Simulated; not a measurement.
# NH2SF: results and run times by method

NH2SF (SMILES NSF) has 5 atoms, and is taken here as neutral and with spin multiplicity 3, which need not be its ground state. A run at the PBE0/def2-TZVPD level (141 basis functions) needed 3.6 s, on 2 threads of an Arm Neoverse V1.

Neighbour distances: S–F 1.65 Å, N–S 1.61 Å, N–H 1.01 Å. Single point, run with an electronic-structure code. Settings: def2-TZVPD (141 functions); unrestricted. PBE0 took 3.6 s on 2 threads of an Arm Neoverse V1. Result: energy −553.62378 hartree.

Another geometry was used too. Neighbour distances: S–F 1.70 Å, N–S 1.62 Å, N–H 1.01 Å. Single point, run with an electronic-structure code. Settings: def2-SVP (56 functions); unrestricted; no search from other starts. r²SCAN-D4 took 1.3 s on 2 threads of an Arm Neoverse V1. Result: energy −553.47366 hartree.

The PBE0/def2-TZVPD run was launched with `dft run input.yaml --threads 2 --pin off --max-ram 4350MiB --events-out events.jsonl --progress --plain --runs-dir runs`.

Each time is the wall time of a single run on a host shared with other jobs, which makes it rough. The program was a development build of December 2026, and later builds may differ in speed. Unless noted, its times include a search for a lower state from other starts. Results belong to these settings; their convergence is not shown here.
